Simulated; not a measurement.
# Si2H6SO at 11 levels of theory: results, times and hardware

Si2H6SO (SMILES [SiH3]O[SiH2]S) has 10 atoms, and is taken here as neutral and with spin multiplicity 1. A run at the CCSD(T)/def2-TZVPP level (241 basis functions) took 4.1 min, on 2 threads of an Intel Xeon Platinum 8559C (Emerald Rapids).

Neighbour distances: Si–S 2.13 Å, Si–O 1.63 to 1.64 Å, S–H 1.34 Å, Si–H 1.48 to 1.49 Å. Single points, run with an electronic-structure code. Each one ran with 2 threads of an Intel Xeon Platinum 8559C (Emerald Rapids).

| Method | Basis | Energy (hartree) | Correlation energy (hartree) | HOMO–LUMO gap (eV) | Dipole (D) | Wall time | Notes |
| --- | --- | --- | --- | --- | --- | --- | --- |
| LDA | def2-TZVPP (241 functions) | −1051.90572 | – | 5.48 | – | 2.0 s |  |
| BLYP-D4 | def2-TZVPP (241 functions) | −1056.17350 | – | 5.58 | – | 2.8 s |  |
| B97M-V | def2-TZVPP (241 functions) | −1055.91592 | – | 6.19 | – | 9.0 s |  |
| r²SCAN-D4 | def2-TZVPP (241 functions) | −1056.07084 | – | 6.32 | 0.70 | 5.5 s | also forces |
| HSE06-D4 | def2-TZVPP (241 functions) | −1055.69861 | – | 6.94 | – | 4.5 s |  |
| PBE0-D4 | def2-TZVPP (241 functions) | −1055.72359 | – | 7.71 | – | 4.2 s |  |
| r²SCAN0-D4 | def2-TZVPP (241 functions) | −1056.05042 | – | 8.15 | – | 7.0 s |  |
| B2PLYP | def2-TZVPP (241 functions) | −1055.76949 | – | – | – | 6.0 s | 16 frozen orbitals |
| MP2 | def2-QZVPP (447 functions) | −1054.70087 | −0.71593 | – | – | 26 s | 16 frozen orbitals |
| RPA@PBE | def2-TZVPP (241 functions) | −1055.04742 | −1.15802 | – | – | 6.5 s | 16 frozen orbitals |
| CCSD(T) | def2-TZVPP (241 functions) | −1054.69347 | −0.74269 | – | – | 4.1 min | 16 frozen orbitals |

On like hardware and at like settings, B2PLYP/def2-TZVPP took about 3.0 times as long as LDA/def2-TZVPP, RPA@PBE/def2-TZVPP about 3.2 times and CCSD(T)/def2-TZVPP about 120 times. No ratio to LDA/def2-TZVPP is drawn for r²SCAN-D4/def2-TZVPP or MP2/def2-QZVPP, since the runs differ in settings.

The CCSD(T)/def2-TZVPP run was launched with `dft run in.yaml --threads 2 --pin off --events-out ev --progress --plain --max-ram 4352MiB`.

Each time is the wall time of a single run on a shared host, where other jobs can slow it. The times of the program are those of a development build of December 2026. Unless noted, its times include a search for a lower state from other starts. Results belong to these settings; their convergence is not shown here.
